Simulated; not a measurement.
The cost of calculations on C3H11NSi

C3H11NSi (SMILES CC(C)[SiH2]N) has 16 atoms, and is taken here as neutral and with spin multiplicity 1. A run at the CCSD(T)/def2-SVP level (129 basis functions) took 17 s, on 2 threads of an Arm Neoverse V2. Every run below took under a minute.

Neighbour distances include: Si–N 1.75 Å, Si–C 1.92 Å, C–C 1.54 to 1.55 Å, Si–H 1.50 Å. Single points, run with an electronic-structure code. Each run used 2 threads of an Arm Neoverse V2.

Method   Basis                       Energy (hartree)  Correlation energy (hartree)  Wall time  Notes
MP2      def2-TZVPP (320 functions)  −464.37932        −0.88044                      8.4 s      9 frozen orbitals
CCSD(T)  def2-SVP (129 functions)    −464.00584        −0.80717                      17 s       9 frozen orbitals

No ratio is drawn from the two times, since the runs differ in settings.

Another geometry was used too. Neighbour distances include: Si–N 1.72 Å, Si–C 1.91 Å, C–C 1.53 Å, Si–H 1.46 to 1.47 Å. Single point, run with an electronic-structure code. Settings: def2-SVP (129 functions); no search from other starts. r²SCAN-D4 took 2.2 s on 2 threads of an Arm Neoverse V2. Result: energy −464.85218 hartree.

The CCSD(T)/def2-SVP run was launched with:
    dft run input.yaml --threads 2 --pin off --max-ram 4350MiB --events-out events.jsonl --progress --plain --runs-dir runs

Times are wall-clock times, each measured once on a shared host, where other jobs can slow it. The program was a development build of December 2026, and later builds may differ in speed. Unless noted, its times include a search for a lower state from other starts. The results hold for the settings shown, and need not be converged.
